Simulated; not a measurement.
# How long does r²SCAN take for Zn30PS29?

The system is a supercell of composition Zn30PS29 with a charge of −1 per cell. A run at the r²SCAN level (60 atoms, 3×3×1 k mesh) took 2.9 min, on 4 threads of an Arm Neoverse V1. Every run below took under ten minutes.

Starting cell: 60 atoms, edges of 6.594, 6.594 and 31.142 Å, angles of 90°, 90° and 120°, 19.55 Å³ per atom. Relaxation of the atoms, computed with an electronic-structure code. Further output: populations, fields on a grid and field gradients. Settings: plane waves to 420 eV with PAW; a 3×3×1 k mesh; no spin polarisation. PBE took 5.4 min on 4 threads of an Arm Neoverse V1. Result: gap 0.36 eV.

Cell: 60 atoms, edges of 6.594, 6.594 and 31.142 Å, angles of 90°, 90° and 120°, 19.55 Å³ per atom. Its atoms' positions may differ from those above. Single point with forces, stress, populations and field gradients, computed with an electronic-structure code. Settings: plane waves to 500 eV with PAW; a 3×3×1 k mesh; no spin polarisation. r²SCAN took 2.9 min on 4 threads of an Arm Neoverse V1. Result: gap 0.72 eV, largest force 0.058 eV/Å.

The r²SCAN run was launched with `dft run input.yaml --threads 4 --pin off --max-ram 8192MiB --backend cpu --events-out ev --progress --plain --runs-dir out`.

Each time is the wall time of a single run on a shared host, where other jobs can slow it. The times of the program are those of a development build of December 2026. Gaps lie between the cell's highest filled and lowest empty level on the k mesh. Results belong to these settings; their convergence is not shown here.
